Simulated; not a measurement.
# What HF and r²SCAN cost for AlSi2H3Cl2

AlSi2H3Cl2 (SMILES [Cl][Al-]1([Cl])[SiH+][SiH2]1) has 8 atoms, and is taken here as neutral and with spin multiplicity 1. A run at the r²SCAN-D4/def2-SVP level (105 basis functions) needed 2.2 s, on 2 threads of an Intel Xeon Platinum 8259CL (Cascade Lake).

Neighbour distances: Al–Cl 2.05 to 2.06 Å, Si–Si 2.30 Å, Al–Si 2.44 to 2.57 Å, Si–H 1.48 to 1.52 Å. Single points, run with an electronic-structure code. Each one ran with 2 threads of an Intel Xeon Platinum 8259CL (Cascade Lake).
- r²SCAN-D4 (def2-SVP, 105 functions; no search from other starts): 2.2 s; energy −1743.01872 hartree, HOMO–LUMO gap 2.18 eV
- HF (STO-3G, 48 functions): 0.36 s; energy −1721.21850 hartree

No cost ratio is given, since the runs differ in settings.

The r²SCAN-D4/def2-SVP run was launched with `dft run input.yaml --threads 2 --pin off --max-ram 4350MiB --events-out events.jsonl --progress --plain --runs-dir runs`.

Times are wall-clock times, each measured once on a shared host, where other jobs can slow it. The times of the program are those of a development build of December 2026. Unless noted, its times include a search for a lower state from other starts. Results belong to these settings; their convergence is not shown here.
